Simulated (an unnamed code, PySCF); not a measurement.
# C8H10 at 6 levels of theory: results, times and hardware

C8H10 (SMILES C=CC=CC=CC=C) has 18 atoms, and is taken here as neutral and with spin multiplicity 1. A run at the CCSD(T)/def2-SVP level (162 basis functions) finished in 98 s in the unnamed code, on 2 threads of an Arm Neoverse V2.

Neighbour distances: C–C 1.34 to 1.44 Å, C–H 1.09 to 1.10 Å. Single points, run with the unnamed code. Each one ran with 2 threads of an Arm Neoverse V2.
- PBE0 (def2-SVPD, 240 functions; also forces): 12 s; energy −310.20693 hartree, HOMO–LUMO gap 4.07 eV
- MP2 (def2-TZVPP, 388 functions; 8 frozen orbitals): 24 s; energy −310.09437 hartree, correlation energy −1.28245 hartree
- CCSD(T) (def2-SVP, 162 functions; 8 frozen orbitals): 98 s; energy −309.65393 hartree, correlation energy −1.18083 hartree

No ratio to PBE0/def2-SVPD is drawn for MP2/def2-TZVPP or CCSD(T)/def2-SVP, since the runs differ in settings.

Another geometry was used too. Neighbour distances: C–C 1.33 to 1.44 Å, C–H 1.08 Å. NMR calculations, computed with PySCF 2.14.0 (with in-house routines). Settings: density fitting. Each run used 1 thread of an Arm Neoverse V1.
- KT3 (6-311G**, 204 functions; also field gradients and a triplet excitation): mean C shielding 66.6 ppm, mean H shielding 26.27 ppm, HOMO–LUMO gap 2.58 eV
- B3LYP (cc-pVDZ, 162 functions; continuum solvent, dichloromethane): mean C shielding 64.4 ppm, mean H shielding 25.78 ppm, HOMO–LUMO gap 3.81 eV

Neighbour distances: C–C 1.33 to 1.44 Å, C–H 1.08 Å. Single point, run with the unnamed code. Settings: def2-SVP (162 functions); no search from other starts. r²SCAN-D4 took 3.6 s on 2 threads of an Arm Neoverse V2. Result: energy −310.37414 hartree, HOMO–LUMO gap 2.62 eV.

The CCSD(T)/def2-SVP run was launched with `dft run input.yaml --threads 2 --pin off --max-ram 5220MiB --events-out events.jsonl --progress --plain --runs-dir runs`.

Times are wall-clock times, each measured once on a host shared with other jobs, which makes it rough. The times of the unnamed code are those of a development build of December 2026. Unless noted, its times include a search for a lower state from other starts. Results belong to these settings; their convergence is not shown here.
